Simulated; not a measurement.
# Timings for ZrH3O3F: r²SCAN, CCSD(T) and more

ZrH3O3F has 8 atoms, and is taken here as neutral and with spin multiplicity 1. A run at the CCSD(T)/def2-SVP level (102 basis functions) needed 17 s, on 2 threads of an Arm Neoverse V2. Every run below took under a minute.

Neighbour distances include: Zr–F 1.91 Å, Zr–O 1.90 to 2.29 Å, O–O 1.45 Å, Zr–H 1.86 Å. Single points, computed with an electronic-structure code. Settings: core potential. Each run used 2 threads of an Arm Neoverse V2.
- MP2 (def2-TZVPP, 222 functions; 4 frozen orbitals): 4.5 s; energy −373.88604 hartree, correlation energy −1.32856 hartree
- CCSD(T) (def2-SVP, 102 functions; 4 frozen orbitals): 17 s; energy −373.17905 hartree, correlation energy −1.04939 hartree

No ratio is drawn from the two times, since the runs differ in settings.

Another geometry was used too. Neighbour distances include: Zr–F 1.90 Å, Zr–O 1.87 to 2.21 Å, O–O 1.45 Å, Zr–H 1.77 Å. Single point, run with an electronic-structure code. Settings: def2-SVP (102 functions); no search from other starts; core potential. r²SCAN-D4 took 2.3 s on 2 threads of an Arm Neoverse V2. Result: energy −374.07797 hartree, HOMO–LUMO gap 5.04 eV.

The CCSD(T)/def2-SVP run was launched with `dft run input.yaml --threads 2 --pin off --max-ram 5220MiB --events-out events.jsonl --progress --plain --runs-dir runs`.

Times are wall-clock times, each measured once on a host shared with other jobs, which makes it rough. The times of the program are those of a development build of December 2026. Unless noted, its times include a search for a lower state from other starts. Results belong to these settings; their convergence is not shown here.
